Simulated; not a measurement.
# Sn3P4 at 2 levels of theory: results, times and hardware

The system is a crystal of composition Sn3P4. A run at the r²SCAN level (7 atoms, 10×10×4 k mesh) needed 5.1 min, on 1 thread of an Intel Xeon at 2.7 GHz. Every run below took under ten minutes.

Cell: 7 atoms, space group C2/m, edges of 4.007, 4.007 and 11.330 Å, angles of 100.1°, 100.1° and 58.3°, 21.66 Å³ per atom. Single points with forces, stress, bands on a path, DOS, Bader charges and populations, computed with an electronic-structure code. Settings: a 10×10×4 k mesh; no spin polarisation. Hardware for each run: 1 thread of an Intel Xeon at 2.7 GHz.
- PBE (plane waves to 420 eV with PAW): 3.5 min; no gap, pressure 0.0 GPa, largest force 0.003 eV/Å
- r²SCAN (plane waves to 500 eV with PAW): 5.1 min; no gap, pressure −1.5 GPa, largest force 0.164 eV/Å

No ratio is drawn from the two times, since the runs differ in settings.

The r²SCAN run was launched with `dft run input.yaml --threads 1 --pin off --max-ram 2560MiB --backend cpu --events-out ev --progress --plain --runs-dir out`.

Each time is the wall time of a single run on a host shared with other jobs, which makes it rough. The program was a development build of December 2026, and later builds may differ in speed. The results hold for the settings shown, and need not be converged.
